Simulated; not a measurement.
# Timings for YHO2: PBE, HSE06 and more

The system is a crystal of composition YHO2. A run at the HSE06 level (8 atoms, 4×4×4 k mesh) took 86 s, on 4 threads of an Intel Xeon Platinum 8375C (Ice Lake). Every run below took under five minutes.

Cell: 8 atoms, space group P2_1/m, edges of 4.303, 3.638 and 5.964 Å, angles of 90°, 109° and 90°, 11.04 Å³ per atom. Single points with forces, stress and bands on a path, computed with an electronic-structure code. Settings: no spin polarisation. Each run used 4 threads of an Intel Xeon Platinum 8375C (Ice Lake).

| Method | Basis | k mesh | Gap (eV) | Pressure (GPa) | Largest force (eV/Å) | Wall time |
| --- | --- | --- | --- | --- | --- | --- |
| PBE | PAW, 420 eV | 6×8×4 | 4.24 | 2.7 | 0.410 | 6.4 s |
| r²SCAN | PAW, 500 eV | 6×8×4 | 4.78 | 0.0 | 0.001 | 9.9 s |
| HSE06 | PAW, 420 eV | 4×4×4 | 5.78 | −0.7 | 0.199 | 86 s |
| PBE0 | PAW, 420 eV | 4×4×4 | 6.51 | −0.7 | 0.192 | 88 s |

No ratio to PBE is drawn for r²SCAN, HSE06 or PBE0, since the runs differ in settings.

Starting cell: 8 atoms, space group P2_1/m, edges of 4.329, 3.666 and 6.006 Å, angles of 90°, 109° and 90°, 11.26 Å³ per atom. Relaxation of cell and atoms, run with an electronic-structure code. Settings: plane waves to 500 eV with PAW; a 6×6×4 k mesh; no spin polarisation. r²SCAN took 37 s on 4 threads of an Intel Xeon Platinum 8375C (Ice Lake). Result: relaxed volume 11.04 Å³/atom, gap 4.78 eV.

The HSE06 run was launched with `dft run input.yaml --threads 4 --pin off --max-ram 5529MiB --backend cpu --events-out ev --progress --plain --runs-dir out`.

Each time is the wall time of a single run on a host shared with other jobs, which makes it rough. The program was a development build of December 2026, and later builds may differ in speed. Gaps are read on the k mesh, which can miss the band edges. Results belong to these settings; their convergence is not shown here.
